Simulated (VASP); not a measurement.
# The cost of calculations on CsTi

The system is a crystal of composition CsTi. A run at the HSE06 level (2 atoms, 4×4×4 k mesh) finished in 12 min in VASP, with 1 MPI rank on an Intel Xeon Platinum 8481C (Sapphire Rapids).

Cell: 2 atoms, space group Fm-3m, edges of 4.461 Å, angles of 60°, 31.39 Å³ per atom. Single points, run with VASP 6.6.1. Settings: no spin polarisation.

| Method | Basis | k mesh | Gap (eV) | Pressure (GPa) | Wall time | Hardware |
| --- | --- | --- | --- | --- | --- | --- |
| PBE | PAW (Cs_sv, Ti_sv), 500 eV | 6×6×6 | none | 3.0 | 29 s | 1 MPI rank, Intel Xeon (Emerald Rapids) |
| r²SCAN | PAW (Cs_sv, Ti_sv), 550 eV | 6×6×6 | none | 3.2 | 92 s | 1 MPI rank, Intel Xeon Platinum 8375C (Ice Lake) |
| HSE06 | PAW (Cs_sv, Ti_sv), 400 eV | 4×4×4 | none | 6.4 | 12 min | 1 MPI rank, Intel Xeon Platinum 8481C (Sapphire Rapids) |

No ratio to PBE is drawn for r²SCAN or HSE06, since the runs differ in hardware and settings. The times of r²SCAN and HSE06 include a first step with PBE, which took 17 s and 7.3 s.

Each step of the HSE06 run was launched with `mpirun -np 1 vasp_std > vasp.out`.

Each time is the wall time of a single run on a shared host, where other jobs can slow it. The results hold for the settings shown, and need not be converged.
